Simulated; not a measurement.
# The cost of calculations on CH10SSi3

CH10SSi3 (SMILES C[SiH](S)[SiH2][SiH3]) has 15 atoms, and is taken here as neutral and with spin multiplicity 1. A run at the CCSD(T)/def2-SVP level (136 basis functions) took 18 s, on 2 threads of an Intel Xeon Platinum 8259CL (Cascade Lake).

Neighbour distances include: Si–S 2.18 Å, Si–Si 2.36 Å, Si–C 1.89 Å, S–H 1.35 Å. Single points, computed with an electronic-structure code. Each run used 2 threads of an Intel Xeon Platinum 8259CL (Cascade Lake).
- PBE0 (def2-SVPD, 199 functions; also forces): 11 s; energy −1309.85156 hartree, HOMO–LUMO gap 6.81 eV, dipole 1.10 D
- MP2 (def2-TZVPP, 339 functions; 21 frozen orbitals): 17 s; energy −1308.85189 hartree, correlation energy −0.73648 hartree
- CCSD(T) (def2-SVP, 136 functions; 21 frozen orbitals): 18 s; energy −1308.31499 hartree, correlation energy −0.69036 hartree

No ratio to PBE0/def2-SVPD is drawn for MP2/def2-TZVPP or CCSD(T)/def2-SVP, since the runs differ in settings.

Another geometry was used too. Neighbour distances include: Si–S 2.18 Å, Si–Si 2.32 to 2.33 Å, Si–C 1.90 Å, S–H 1.32 Å. Single point, run with an electronic-structure code. Settings: def2-SVP (136 functions); no search from other starts. r²SCAN-D4 took 3.3 s on 2 threads of an Intel Xeon Platinum 8259CL (Cascade Lake). Result: energy −1310.25974 hartree, HOMO–LUMO gap 4.97 eV.

The CCSD(T)/def2-SVP run was launched with `dft run input.yaml --threads 2 --pin off --max-ram 5220MiB --events-out events.jsonl --progress --plain --runs-dir runs`.

Times are wall-clock times, each measured once on a shared host, where other jobs can slow it. The times of the program are those of a development build of December 2026. Unless noted, its times include a search for a lower state from other starts. The results hold for the settings shown, and need not be converged.
